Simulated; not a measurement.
# W25Se47: results and run times by method

The system is a supercell of composition W25Se47 with a charge of −2 per cell. A run at the HSE06 level (72 atoms, 1×1×1 shifted k mesh) needed 2.6 min, on one NVIDIA H100 GPU and 4 threads of an AMD EPYC 7R13 (Zen 3), building on an earlier run. Every run below took under five minutes.

Cell: 72 atoms, edges of 11.258, 11.258 and 12.826 Å, angles of 90°, 90° and 120°, 19.55 Å³ per atom. Single points with forces, run with an electronic-structure code. Settings: spin-polarised; total moment held. Hardware for each run: one NVIDIA H100 GPU and 4 threads of an AMD EPYC 7R13 (Zen 3).
- PBE (plane waves to 420 eV with PAW (an earlier set); 1×1×1 shifted mesh; started from an earlier run): 8.6 s; gap 0.06 eV, largest force 0.023 eV/Å, net moment 2.00 μB
- r²SCAN (plane waves to 500 eV with PAW (an earlier set); 2×2×2 shifted mesh): 29 s; no gap, largest force 0.529 eV/Å, net moment 2.00 μB
- HSE06 (plane waves to 420 eV with PAW (an earlier set); 1×1×1 shifted mesh; started from an earlier run; also populations, field gradients and analysis of states): 2.6 min; largest force 0.680 eV/Å

No ratio to PBE is drawn for r²SCAN or HSE06, since the runs differ in settings. At one k point in this cell, the results of HSE06 may be off.

Each time is the wall time of a single run on a shared host, where other jobs can slow it. Other jobs may have used the GPU too. The times of the program are those of a development build of December 2026. With spin, its times can include a search for a lower state. Gaps lie between the cell's highest filled and lowest empty level on the k mesh. The results hold for the settings shown, and need not be converged.
